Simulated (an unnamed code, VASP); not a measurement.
# The cost of calculations on K2Se

The system is a crystal of composition K2Se. A run at the G₀W₀@PBE level (3 atoms, 4×4×4 k mesh) finished in 24 min in the unnamed code, on 2 threads of an Arm Neoverse V1.

Cell: 3 atoms, space group Fm-3m, edges of 5.431 Å, angles of 60°, 37.76 Å³ per atom. Single points, run with the unnamed code. Settings: no spin polarisation.

| Method | Basis | k mesh | Gap (eV) | Pressure (GPa) | Wall time | Hardware | Notes |
| --- | --- | --- | --- | --- | --- | --- | --- |
| PBE | PAW, 420 eV | 4×4×4 | 2.15 | 0.4 | 1.1 s | 4 threads, Arm Neoverse N1 | also forces and stress |
| PBEsol | PAW, 420 eV | 4×4×4 | 2.05 | −0.4 | 1.1 s | 4 threads, Arm Neoverse N1 | also forces and stress |
| r²SCAN | PAW, 500 eV | 6×6×6 | 2.54 | 0.0 | 7.7 s | 2 threads, Arm Neoverse N1 | also forces, stress and bands on a path |
| HF | PAW, 420 eV | 4×4×4 | 8.46 | 1.9 | 1.9 min | 2 threads, Arm Neoverse N1 | also forces, stress and bands on a path |
| HSE06 | PAW, 420 eV | 4×4×4 | 3.01 | 0.2 | 20 s | 4 threads, Arm Neoverse N1 | also forces and stress |
| PBE0 | PAW, 420 eV | 4×4×4 | 3.69 | 0.1 | 97 s | 2 threads, Arm Neoverse N1 | also forces, stress, bands on a path and fields on a grid |
| G₀W₀@LDA | PAW, 420 eV | 4×4×4 | 3.53 | – | 3.0 min | 2 threads, Intel Xeon Platinum 8488C (Sapphire Rapids) | 426 empty bands; screening to 140 eV; contour deformation |
| G₀W₀@PBE | PAW, 420 eV | 4×4×4 | 3.72 | – | 24 min | 2 threads, Arm Neoverse V1 | 839 empty bands; screening to 220 eV; contour deformation |
| G₀W₀@r²SCAN | PAW, 500 eV | 4×4×4 | 3.97 | – | 68 s | 1 × NVIDIA H100 + 2 threads, AMD EPYC 7R13 (Zen 3) | 1542 empty bands; screening to 300 eV; contour deformation |

With matching settings and hardware, HSE06 took about 19 times as long as PBE. No ratio to PBE is drawn for the other higher levels, since the runs differ in hardware and settings. The gap is 0.86 eV wider with HSE06 than with PBE. The 3.53 eV of G₀W₀@LDA is a quasiparticle gap; its starting point has 1.89 eV.

Another cell: 3 atoms, space group Fm-3m, edges of 5.428 Å, angles of 60°, 37.69 Å³ per atom. Single points, run with VASP 6.6.1. Settings: no spin polarisation.

| Method | Basis | k mesh | Gap (eV) | Pressure (GPa) | Hardware | Notes |
| --- | --- | --- | --- | --- | --- | --- |
| PBE | PAW (K_sv_GW, Se_GW), 500 eV | 3×3×3 | 2.16 | 0.4 | 1 MPI rank, Intel Xeon Platinum 8488C (Sapphire Rapids) |  |
| r²SCAN | PAW (K_sv, Se), 520 eV | 2×2×2 | 2.51 | 0.1 | 1 MPI rank, Intel Xeon Platinum 8488C (Sapphire Rapids) |  |
| PBE0 | PAW (K_sv, Se), 520 eV | 4×4×4 | 3.69 | 0.2 | 4 MPI ranks, Intel Xeon 6975P-C (Granite Rapids) | PRECFOCK = Fast; also bands on a path |
| evGW₀@PBEsol | PAW (K_sv_GW, Se_GW), 500 eV | 3×3×3 | 4.11 | – | 1 MPI rank, Intel Xeon Platinum 8488C (Sapphire Rapids) | 711 bands; screening to 150 eV; 4 iterations; PRECFOCK = Fast |

The 4.11 eV of evGW₀@PBEsol is a quasiparticle gap; its starting point has 2.07 eV.

Starting cell: 3 atoms, space group Fm-3m, edges of 5.431 Å, angles of 60°, 37.76 Å³ per atom. Relaxation of cell and atoms, computed with VASP 6.6.1. Settings: plane waves to 500 eV with PAW (K_sv, Se); a 4×4×4 k mesh; no spin polarisation; HSE06 with 1 MPI rank on an AMD EPYC 9R14 (Zen 4). Result: relaxed volume 38.10 Å³/atom, gap 2.99 eV.

Starting cell: 3 atoms, space group Fm-3m, edges of 5.476 Å, angles of 60°, 38.70 Å³ per atom. Relaxations of cell and atoms, computed with the unnamed code. Settings: a 6×6×6 k mesh; no spin polarisation. Hardware for each run: 2 threads of an Arm Neoverse V1.

| Method | Basis | Relaxed volume (Å³/atom) | Gap (eV) | Wall time | Notes |
| --- | --- | --- | --- | --- | --- |
| PBEsol | PAW, 420 eV | 36.65 | 2.12 | 5.3 s | also fields on a grid |
| r²SCAN | PAW, 500 eV | 37.76 | 2.54 | 12 s |  |

No cost ratio is given, since the runs differ in settings.

The G₀W₀@PBE run was launched with `dft run input.yaml --threads 2 --pin off --max-ram 2211MiB --backend cpu --events-out ev --progress --plain --runs-dir out`.

Each time is the wall time of a single run on a shared host, where other jobs can slow it. Other jobs may have used the GPU too. The times of the unnamed code are those of a development build of December 2026. Gaps are read on the k mesh, which can miss the band edges. The 2×2×2 mesh is coarse, and a denser one would cost more. Results belong to these settings; their convergence is not shown here.
